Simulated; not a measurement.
# What LDA and CCSD(T) cost for CH6GeOSn

CH6GeOSn (SMILES [OH][SnH]1[CH2][GeH2]1) has 10 atoms, and is taken here as neutral and with spin multiplicity 1. A run at the CCSD(T)/def2-TZVPP level (244 basis functions) finished in 4.7 min, on 4 threads of an Arm Neoverse V2. Every run below took under five minutes.

Neighbour distances include: Sn–Ge 2.53 Å, Sn–O 1.97 Å, Sn–C 2.18 Å, Ge–C 1.99 Å. Single points, computed with an electronic-structure code. Settings: core potential. Each one ran with 4 threads of an Arm Neoverse V2.

| Method | Basis | Energy (hartree) | Correlation energy (hartree) | HOMO–LUMO gap (eV) | Dipole (D) | Wall time | Notes |
| --- | --- | --- | --- | --- | --- | --- | --- |
| LDA | def2-TZVPP (244 functions) | −2403.82905 | – | 3.18 | – | 1.4 s |  |
| BLYP-D4 | def2-TZVPP (244 functions) | −2408.23515 | – | 3.17 | – | 2.3 s |  |
| B97M-V | def2-TZVPP (244 functions) | −2407.85204 | – | 3.72 | – | 10 s |  |
| r²SCAN-D4 | def2-TZVPP (244 functions) | −2408.27145 | – | 3.66 | 1.58 | 6.0 s | also forces |
| CAM-B3LYP-D4 | def2-TZVPP (244 functions) | −2408.31580 | – | 7.18 | – | 4.2 s |  |
| HSE06-D4 | def2-TZVPP (244 functions) | −2407.87024 | – | 4.32 | – | 4.0 s |  |
| PBE0-D4 | def2-TZVPP (244 functions) | −2407.87780 | – | 5.07 | – | 3.6 s |  |
| PBE-QIDH | def2-TZVPP (244 functions) | −2407.33181 | – | – | – | 7.0 s | 15 frozen orbitals |
| MP2 | def2-QZVPP (465 functions) | −2406.50822 | −1.51487 | – | – | 25 s | 15 frozen orbitals |
| RPA@PBE | def2-TZVPP (244 functions) | −2406.41276 | −1.54330 | – | – | 11 s | 15 frozen orbitals |
| CCSD(T) | def2-TZVPP (244 functions) | −2406.00322 | −1.05953 | – | – | 4.7 min | 15 frozen orbitals |

With matching settings and hardware, PBE-QIDH/def2-TZVPP took about 5.0 times as long as LDA/def2-TZVPP, RPA@PBE/def2-TZVPP about 7.5 times and CCSD(T)/def2-TZVPP about 200 times. No ratio to LDA/def2-TZVPP is drawn for r²SCAN-D4/def2-TZVPP or MP2/def2-QZVPP, since the runs differ in settings.

The CCSD(T)/def2-TZVPP run was launched with `dft run in.yaml --threads 4 --pin off --events-out ev --progress --plain --max-ram 10444MiB`.

Times are wall-clock times, each measured once on a shared host, where other jobs can slow it. The program was a development build of December 2026, and later builds may differ in speed. Unless noted, its times include a search for a lower state from other starts. The results hold for the settings shown, and need not be converged.
